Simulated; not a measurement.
# What PBEsol and HSE06 cost for InGaAs2

The system is a periodic cell of composition InGaAs2. A run at the HSE06 level (64 atoms, 1×1×1 k mesh) needed 38 s, on one NVIDIA GB200 GPU and 8 threads of an Arm Neoverse V2. Every run below took under a minute.

Cell: 64 atoms, space group P1, edges of 11.744 Å, angles of 90°, 25.31 Å³ per atom. Single point with forces, populations and analysis of states, computed with an electronic-structure code. Settings: plane waves to 420 eV with PAW; a 1×1×1 k mesh; no spin polarisation. HSE06 took 38 s on one NVIDIA GB200 GPU and 8 threads of an Arm Neoverse V2. Result: gap 0.80 eV, largest force 0.094 eV/Å.

Starting cell: 64 atoms, space group P1, edges of 11.747 Å, angles of 90°, 25.33 Å³ per atom. Relaxation of the atoms and part of the cell, run with an electronic-structure code. Further output: populations. Settings: plane waves to 420 eV with PAW; a 1×1×1 shifted k mesh; no spin polarisation; symmetry off. PBEsol took 5.6 s on one NVIDIA GB200 GPU and 8 threads of an Arm Neoverse V2. Result: relaxed volume 25.31 Å³/atom, gap 1.05 eV.

The HSE06 run was launched with `dft run in.yaml --threads 8 --pin off --max-ram 118750MiB --runs-dir r --events-out ev --progress --plain --backend cuda --devices 0, --max-vram 170GiB`.

Times are wall-clock times, each measured once on a shared host, where other jobs can slow it. Other jobs may have used the GPU too. The times of the program are those of a development build of December 2026. Gaps are read on the k mesh, which can miss the band edges. Results belong to these settings; their convergence is not shown here.
